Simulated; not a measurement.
# The cost of calculations on GaSiNH8

GaSiNH8 has 11 atoms, and is taken here as neutral and with spin multiplicity 1. A run at the CCSD(T)/def2-TZVPP level (233 basis functions) finished in 86 s, on 4 threads of an Arm Neoverse V2.

Neighbour distances: Ga–N 1.82 Å, Ga–H 1.56 Å, Si–H 1.48 to 1.49 Å, N–H 1.01 Å. No bond of normal length joins GaNH4 and SiH4, which come within 2.51 Å. The geometry need not be a minimum. Single points, computed with an electronic-structure code. Each one ran with 4 threads of an Arm Neoverse V2.

| Method | Basis | Energy (hartree) | Correlation energy (hartree) | HOMO–LUMO gap (eV) | Wall time | Notes |
| --- | --- | --- | --- | --- | --- | --- |
| BLYP-D4 | def2-TZVPP (233 functions) | −2273.97541 | – | – | 1.5 s |  |
| PBE-D4 | def2-TZVPP (233 functions) | −2273.40422 | – | – | 1.4 s |  |
| B97M-V | def2-TZVPP (233 functions) | −2273.47912 | – | – | 6.5 s |  |
| r²SCAN-D4 | def2-TZVPP (233 functions) | −2273.85610 | – | – | 2.9 s |  |
| HF | STO-3G (40 functions) | −2244.85591 | – | – | 0.15 s |  |
| B3LYP-D4 | def2-TZVPP (233 functions) | −2274.02612 | – | – | 1.9 s |  |
| PBE0-D4 | def2-TZVPP (233 functions) | −2273.48315 | – | 6.72 | 2.1 s |  |
| ωB97M-V | def2-TZVPP (233 functions) | −2273.75356 | – | – | 6.5 s |  |
| PBE-QIDH | def2-TZVPP (233 functions) | −2273.05171 | – | – | 3.7 s | 15 frozen orbitals |
| MP2 | def2-QZVPP (456 functions) | −2272.24680 | −0.87955 | – | 15 s | 15 frozen orbitals |
| RPA@PBE | def2-TZVPP (233 functions) | −2272.31068 | −1.05870 | – | 3.5 s | 15 frozen orbitals |
| CCSD(T) | def2-TZVPP (233 functions) | −2271.98434 | −0.67049 | – | 86 s | 15 frozen orbitals |

With matching settings and hardware, PBE-QIDH/def2-TZVPP took about 2.7 times as long as PBE-D4/def2-TZVPP, RPA@PBE/def2-TZVPP about 2.5 times and CCSD(T)/def2-TZVPP about 61 times. No ratio to PBE-D4/def2-TZVPP is drawn for MP2/def2-QZVPP, since the runs differ in settings.

The CCSD(T)/def2-TZVPP run was launched with `dft run in.yaml --threads 4 --pin off --events-out ev --progress --plain --max-ram 9574MiB`.

Times are wall-clock times, each measured once on a shared host, where other jobs can slow it. The program was a development build of December 2026, and later builds may differ in speed. Unless noted, its times include a search for a lower state from other starts. The results hold for the settings shown, and need not be converged.
